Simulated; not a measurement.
AlHBrClF2: results and run times by method

AlHBrClF2 has 6 atoms, and is taken here as neutral and with spin multiplicity 1. A run at the CCSD(T)/def2-TZVPP level (208 basis functions) needed 2.6 min, on 4 threads of an Intel Xeon at 2.5 GHz.

Neighbour distances: Al–Br 2.66 Å, Al–Cl 2.09 Å, Al–F 1.64 Å, Br–H 1.43 Å. The geometry need not be a minimum. Single points, run with an electronic-structure code. Each run used 4 threads of an Intel Xeon at 2.5 GHz.

Method     Basis                       Energy (hartree)  Correlation energy (hartree)  HOMO–LUMO gap (eV)  Wall time  Notes
LDA        def2-TZVPP (208 functions)  −3470.05979       –                             –                   2.4 s
PBE-D4     def2-TZVPP (208 functions)  −3476.52870       –                             –                   2.9 s
B97M-V     def2-TZVPP (208 functions)  −3476.71649       –                             –                   9.0 s
r²SCAN-D4  def2-TZVPP (208 functions)  −3477.28090       –                             –                   6.0 s
HF         STO-3G (47 functions)       −3435.09739       –                             –                   0.51 s
B3LYP-D4   def2-TZVPP (208 functions)  −3477.50264       –                             –                   5.0 s
PBE0-D4    def2-TZVPP (208 functions)  −3476.67728       –                             7.92                5.5 s
ωB97M-V    def2-TZVPP (208 functions)  −3477.20326       –                             –                   14 s
B2PLYP     def2-TZVPP (208 functions)  −3476.70126       –                             –                   9.5 s      21 frozen orbitals
MP2        def2-QZVPP (373 functions)  −3475.18214       −1.44889                      –                   31 s       21 frozen orbitals
RPA@PBE    def2-TZVPP (208 functions)  −3475.18873       −1.60119                      –                   8.0 s      21 frozen orbitals
CCSD(T)    def2-TZVPP (208 functions)  −3474.76521       −1.11209                      –                   2.6 min    21 frozen orbitals

At the same numerical settings on the same kind of machine, B2PLYP/def2-TZVPP took about 3.3 times as long as PBE-D4/def2-TZVPP, RPA@PBE/def2-TZVPP about 2.8 times and CCSD(T)/def2-TZVPP about 53 times. No ratio to PBE-D4/def2-TZVPP is drawn for MP2/def2-QZVPP, since the runs differ in settings.

The CCSD(T)/def2-TZVPP run was launched with:
    dft run in.yaml --threads 4 --pin off --events-out ev --progress --plain --max-ram 9574MiB

Each time is the wall time of a single run on a shared host, where other jobs can slow it. The times of the program are those of a development build of December 2026. Unless noted, its times include a search for a lower state from other starts. The results hold for the settings shown, and need not be converged.
